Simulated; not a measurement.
# How long does r²SCAN take for CuSiNH2OF2?

CuSiNH2OF2 has 8 atoms, and is taken here as neutral and with spin multiplicity 1. A run at the r²SCAN-D4/def2-SVP level (115 basis functions) needed 1.7 s, on 2 threads of an Intel Xeon 6975P-C (Granite Rapids).

Neighbour distances include: Cu–Si 2.65 Å, Cu–F 1.69 Å, Cu–O 1.70 Å, Cu–N 1.83 Å. No bond of normal length joins CuSiNHOF and HF, which come within 1.74 Å. Single points, computed with an electronic-structure code. Each run used 2 threads of an Intel Xeon 6975P-C (Granite Rapids).

| Method | Basis | Energy (hartree) | HOMO–LUMO gap (eV) | Wall time | Notes |
| --- | --- | --- | --- | --- | --- |
| r²SCAN-D4 | def2-SVP (115 functions) | −2260.11440 | 1.03 | 1.7 s | no search from other starts |
| HF | STO-3G (49 functions) | −2230.75186 | – | 1.1 s |  |

No ratio is drawn from the two times, since the runs differ in settings.

The r²SCAN-D4/def2-SVP run was launched with `dft run input.yaml --threads 2 --pin off --max-ram 4350MiB --events-out events.jsonl --progress --plain --runs-dir runs`.

Each time is the wall time of a single run on a shared host, where other jobs can slow it. The program was a development build of December 2026, and later builds may differ in speed. Unless noted, its times include a search for a lower state from other starts. Results belong to these settings; their convergence is not shown here.
